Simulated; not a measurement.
# What LDA and HSE06 cost for LaW16S36

The system is a supercell of composition LaW16S36 with a charge of −4 per cell. A run at the HSE06 level (53 atoms, 1×1×1 shifted k mesh) took 35 s, on one NVIDIA H100 GPU and 2 threads of an AMD EPYC 7R13 (Zen 3). Every run below took under a minute.

Cell: 53 atoms, edges of 9.381, 9.381 and 12.165 Å, angles of 90°, 90° and 120°, 17.49 Å³ per atom. Single points with forces, run with an electronic-structure code. Settings: a 1×1×1 shifted k mesh; spin-polarised; total moment held. Hardware for each run: one NVIDIA H100 GPU and 2 threads of an AMD EPYC 7R13 (Zen 3).

| Method | Basis | Gap (eV) | Largest force (eV/Å) | Net moment (μB) | Wall time |
| --- | --- | --- | --- | --- | --- |
| LDA | PAW (an earlier set), 420 eV | 0.12 | 0.453 | 1.00 | 7.4 s |
| PBEsol | PAW (an earlier set), 420 eV | 0.17 | 0.251 | 1.00 | 6.5 s |
| r²SCAN | PAW (an earlier set), 500 eV | 0.35 | 0.345 | 1.00 | 16 s |
| HSE06 | PAW (an earlier set), 420 eV | – | 0.575 | – | 35 s |

No ratio to LDA is drawn for r²SCAN or HSE06, because of different settings or searches for a lower state. At one k point in this cell, the results of HSE06 may be off.

Times are wall-clock times, each measured once on a host shared with other jobs, which makes it rough. Other jobs may have used the GPU too. The program was a development build of December 2026, and later builds may differ in speed. With spin, its times can include a search for a lower state. Gaps lie between the cell's highest filled and lowest empty level on the k mesh. The 1×1×1 mesh is coarse, and a denser one would cost more. Some runs may not have reached the lowest state. Results belong to these settings; their convergence is not shown here.
